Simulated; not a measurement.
# How long does r²SCAN take for Ti2CdC?

The system is a crystal of composition Ti2CdC. A relaxation of cell and atoms at the r²SCAN level (8 atoms, 15×15×4 k mesh) needed 3.1 min, on 1 thread of an Arm Neoverse V1. Every run below took under five minutes.

Starting cell: 8 atoms, space group P6_3/mmc, edges of 3.090, 3.090 and 14.463 Å, angles of 90°, 90° and 120°, 14.95 Å³ per atom. Relaxations of cell and atoms, run with an electronic-structure code. Settings: no spin polarisation. Hardware for each run: 1 thread of an Arm Neoverse V1.

| Method | Basis | k mesh | Relaxed volume (Å³/atom) | Gap (eV) | Wall time |
| --- | --- | --- | --- | --- | --- |
| PBE-D3(BJ) | PAW, 420 eV | 15×15×4 | 14.49 | none | 2.6 min |
| PBEsol | PAW, 420 eV | 12×12×4 | 14.55 | none | 2.6 min |
| r²SCAN | PAW, 500 eV | 15×15×4 | 14.91 | none | 3.1 min |

No ratio to PBE-D3(BJ) is drawn for r²SCAN, since the runs differ in settings.

The r²SCAN run was launched with `dft run input.yaml --threads 1 --pin off --max-ram 2560MiB --backend cpu --events-out ev --progress --plain --runs-dir out`.

Each time is the wall time of a single run on a host shared with other jobs, which makes it rough. The program was a development build of December 2026, and later builds may differ in speed. Results belong to these settings; their convergence is not shown here.
